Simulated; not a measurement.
# CHS at 12 levels of theory: results, times and hardware

CHS has 3 atoms, and is taken here with a charge of +1 and with spin multiplicity 1. A run at the full CI/6-31G level (24 basis functions) finished in 8.5 s, on one NVIDIA H100 GPU and 2 threads of an AMD EPYC 7R13 (Zen 3). Every run below took under a minute.

Neighbour distances: C–S 1.64 Å, S–H 1.37 Å. Single points, computed with an electronic-structure code. Settings: 6-31G (24 functions).

| Method | Energy (hartree) | Correlation energy (hartree) | Wall time | Hardware | Notes |
| --- | --- | --- | --- | --- | --- |
| PBE | −436.10437 | – | 0.72 s | 1 thread, AMD EPYC 7R13 (Zen 3) | unrestricted |
| r²SCAN | −436.26611 | – | 1.4 s | 1 thread, AMD EPYC 7R13 (Zen 3) | unrestricted |
| HF | −435.42072 | – | 0.27 s | 1 thread, AMD EPYC 7R13 (Zen 3) | unrestricted |
| B3LYP | −436.33600 | – | 1.1 s | 1 thread, AMD EPYC 7R13 (Zen 3) | unrestricted |
| PBE0 | −436.12465 | – | 0.84 s | 1 thread, AMD EPYC 7R13 (Zen 3) | unrestricted |
| ωB97M-V | −436.28289 | – | 2.0 s | 1 thread, AMD EPYC 7R13 (Zen 3) | unrestricted |
| B2PLYP | −436.10371 | – | 0.81 s | 1 thread, AMD EPYC 7R13 (Zen 3) | 6 frozen orbitals; unrestricted |
| RPA@PBE | −435.65272 | −0.26170 | 1.3 s | 1 thread, AMD EPYC 7R13 (Zen 3) | 6 frozen orbitals; unrestricted |
| CCSD(T) | −435.57871 | −0.15799 | 0.91 s | 1 thread, AMD EPYC 7R13 (Zen 3) | 6 frozen orbitals; unrestricted |
| CCSDT(Q) | −435.58104 | −0.16683 | 0.88 s | 1 thread, AMD EPYC 7R13 (Zen 3) | 6 frozen orbitals |
| CCSDTQ | −435.58104 | −0.16683 | 10 s | 1 thread, AMD EPYC 7R13 (Zen 3) | 6 frozen orbitals |
| full CI | −435.58096 | – | 8.5 s | 1 × NVIDIA H100 + 2 threads, AMD EPYC 7R13 (Zen 3) | 6 frozen orbitals |

No ratio to PBE is drawn for the higher levels, because of different hardware or settings or searches for a lower state. ⟨S²⟩ of the unrestricted determinant reaches 0.45, against 0.00 for a pure spin state. The T1 diagnostic reaches 0.098, so coupled cluster is less dependable here than usual.

The full CI run was launched with `dft run in.yaml --threads 2 --pin off --events-out ev --progress --plain --max-ram 24576MiB --backend cuda --devices 0, --max-vram 18GiB`.

Each time is the wall time of a single run on a host shared with other jobs, which makes it rough. Other jobs may have used the GPU too. The program was a development build of December 2026, and later builds may differ in speed. Unless noted, its times include a search for a lower state from other starts. The results hold for the settings shown, and need not be converged.
